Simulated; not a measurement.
# What RPBE and CCSD(T) cost for MoCl4F2

MoCl4F2 (SMILES [F][Mo]([F])([Cl])([Cl])([Cl])[Cl]) has 7 atoms, and is taken here as neutral and with spin multiplicity 3, which need not be its ground state. A run at the CCSD(T)/def2-SVP level (131 basis functions) took 3.1 min, on 2 threads of an Intel Xeon Platinum 8488C (Sapphire Rapids). Every run below took under five minutes.

Neighbour distances: Mo–Cl 2.25 to 2.53 Å, Mo–F 1.82 to 1.84 Å. Single points, run with an electronic-structure code. Settings: unrestricted; core potential. Hardware for each run: 2 threads of an Intel Xeon Platinum 8488C (Sapphire Rapids).
- MP2 (def2-TZVPP, 286 functions; 22 frozen orbitals): 3.4 min; energy −2106.44941 hartree, correlation energy −1.80629 hartree
- CCSD(T) (def2-SVP, 131 functions; 22 frozen orbitals): 3.1 min; energy −2105.07977 hartree, correlation energy −1.35983 hartree

No ratio is drawn from the two times, since the runs differ in settings.

Another geometry was used too. Neighbour distances: Mo–Cl 2.26 to 2.27 Å, Mo–F 1.84 Å. Single points, run with an electronic-structure code. Settings: unrestricted; core potential. Each one ran with 4 threads of an Intel Xeon 6975P-C (Granite Rapids).
- RPBE-D3(BJ)-ATM (def2-mTZVP, 159 functions): 24 s; energy −2108.89505 hartree
- HSE06 (def2-SVPD, 188 functions; also forces): 32 s; energy −2107.25616 hartree, dipole 2.08 D

No cost ratio is given, since the runs differ in settings.

Another geometry was used too. Neighbour distances: Mo–Cl 2.10 to 2.63 Å, Mo–F 1.76 to 1.91 Å. Single point, run with an electronic-structure code. Settings: def2-SVP (131 functions); unrestricted; no search from other starts; core potential. r²SCAN-D4 took 6.0 s on 2 threads of an Intel Xeon Platinum 8488C (Sapphire Rapids). Result: energy −2107.94888 hartree.

The CCSD(T)/def2-SVP run was launched with `dft run input.yaml --threads 2 --pin off --max-ram 6090MiB --events-out events.jsonl --progress --plain --runs-dir runs`.

Each time is the wall time of a single run on a host shared with other jobs, which makes it rough. The program was a development build of December 2026, and later builds may differ in speed. Unless noted, its times include a search for a lower state from other starts. The results hold for the settings shown, and need not be converged.
